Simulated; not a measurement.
# TlAs3Te: results and run times by method

The system is a crystal of composition TlAs3Te. A relaxation of cell and atoms at the r²SCAN+rVV10 level (10 atoms, 6×6×4 k mesh) took 3.7 min, on 4 threads of an Arm Neoverse N1. Every run below took under five minutes.

Starting cell: 10 atoms, space group P6_3/mmc, edges of 6.620, 6.620 and 7.129 Å, angles of 90°, 90° and 120°, 27.05 Å³ per atom. Relaxation of cell and atoms, computed with an electronic-structure code. Settings: plane waves to 500 eV with PAW; a 6×6×4 k mesh; no spin polarisation. r²SCAN+rVV10 took 3.7 min on 4 threads of an Arm Neoverse N1. Result: relaxed volume 28.34 Å³/atom, no gap.

Starting cell: 10 atoms, space group P6_3/mmc, edges of 7.228, 7.228 and 6.439 Å, angles of 90°, 90° and 120°, 29.13 Å³ per atom. Relaxation of cell and atoms, run with an electronic-structure code. Settings: plane waves to 420 eV with PAW; a 6×6×6 k mesh; no spin polarisation. PBEsol took 2.8 min on 4 threads of an Arm Neoverse N1. Result: relaxed volume 27.05 Å³/atom, no gap.

The r²SCAN+rVV10 run was launched with `dft run input.yaml --threads 4 --pin off --max-ram 4608MiB --backend cpu --events-out ev --progress --plain --runs-dir out`.

Each time is the wall time of a single run on a host shared with other jobs, which makes it rough. The program was a development build of December 2026, and later builds may differ in speed. The results hold for the settings shown, and need not be converged.
